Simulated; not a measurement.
# What PBE and r²SCAN cost for Si4C

The system is a crystal of composition Si4C. A run at the r²SCAN level (10 atoms, 12×12×12 k mesh) needed 2.4 min, on 1 thread of an Intel Xeon at 2.7 GHz. Every run below took under ten minutes.

Starting cell: 10 atoms, space group R3m, edges of 14.972 Å, angles of 13.5°, 16.00 Å³ per atom. Relaxation of cell and atoms, run with an electronic-structure code. Settings: plane waves to 420 eV with PAW; a 12×12×12 k mesh; no spin polarisation. PBE took 6.8 min on 1 thread of an Intel Xeon at 2.7 GHz. Result: relaxed volume 16.12 Å³/atom, no gap.

Another cell: 10 atoms, space group R3m, edges of 15.000 Å, angles of 13.6°, 16.12 Å³ per atom. Single point with forces and stress, run with an electronic-structure code. Settings: plane waves to 500 eV with PAW; a 12×12×12 k mesh; no spin polarisation. r²SCAN took 2.4 min on 1 thread of an Intel Xeon at 2.7 GHz. Result: no gap, pressure −1.6 GPa, largest force 0.163 eV/Å.

The r²SCAN run was launched with `dft run input.yaml --threads 1 --pin off --max-ram 2560MiB --backend cpu --events-out ev --progress --plain --runs-dir out`.

Each time is the wall time of a single run on a shared host, where other jobs can slow it. The program was a development build of December 2026, and later builds may differ in speed. Results belong to these settings; their convergence is not shown here.
